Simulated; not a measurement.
What PBE and MP2 cost for K6S3

K6S3 has 9 atoms, and is taken here as neutral and with spin multiplicity 1. A run at the MP2/def2-TZVP level (309 basis functions) needed 43 s, on 4 threads of an Arm Neoverse N1, building on an earlier run. Every run below took under five minutes.

Neighbour distances: K–K 3.87 to 4.88 Å, K–S 2.86 to 3.30 Å, S–S 2.25 Å. Single points, run with an electronic-structure code. Settings: def2-TZVP (309 functions); no search from other starts; started from an earlier run. Each run used 4 threads of an Arm Neoverse N1.

Method      Energy (hartree)  Correlation energy (hartree)  HOMO–LUMO gap (eV)  Dipole (D)  Wall time  Notes
PBE-D4      −4792.60827       –                             0.46                6.16        23 s       also forces
r²SCAN-D4   −4794.11528       –                             0.52                –           51 s
PBE0-D4     −4792.98037       –                             1.25                –           51 s
r²SCANh-D4  −4794.11123       –                             0.83                –           67 s
PBE-QIDH    −4792.11581       –                             –                   –           65 s       45 frozen orbitals
MP2         −4789.32889       −1.55360                      –                   –           43 s       45 frozen orbitals

No ratio to PBE-D4 is drawn for the higher levels, since the runs differ in settings.

The MP2 run was launched with:
    dft run in.yaml --threads 4 --pin off --events-out ev --progress --plain --max-ram 8704MiB

Times are wall-clock times, each measured once on a shared host, where other jobs can slow it. The program was a development build of December 2026, and later builds may differ in speed. The results hold for the settings shown, and need not be converged.
